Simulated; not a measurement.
# What PBE and r²SCAN cost for Ba3MoN3

The system is a crystal of composition Ba3MoN3. A run at the r²SCAN level (14 atoms, 4×4×5 k mesh) needed 4.2 min, on 1 thread of an Arm Neoverse V2.

Cell: 14 atoms, space group P6_3/m, edges of 8.502, 8.502 and 5.635 Å, angles of 90°, 90° and 120°, 25.20 Å³ per atom. Single points with forces, stress, populations and field gradients, run with an electronic-structure code. Settings: a 4×4×5 k mesh; spin-polarised. Each run used 1 thread of an Arm Neoverse V2.

| Method | Basis | Gap (eV) | Pressure (GPa) | Largest force (eV/Å) | Wall time |
| --- | --- | --- | --- | --- | --- |
| PBE | PAW, 420 eV | 0.27 | −1.2 | 0.323 | 2.0 min |
| r²SCAN | PAW, 500 eV | 0.37 | −2.0 | 0.573 | 4.2 min |

No cost ratio is given, since the runs differ in settings.

The r²SCAN run was launched with `dft run input.yaml --threads 1 --pin off --max-ram 3072MiB --backend cpu --events-out ev --progress --plain --runs-dir out`.

Each time is the wall time of a single run on a host shared with other jobs, which makes it rough. The program was a development build of December 2026, and later builds may differ in speed. With spin, its times can include a search for a lower state. Gaps are read on the k mesh, which can miss the band edges. Some runs may not have reached the lowest state. Results belong to these settings; their convergence is not shown here.
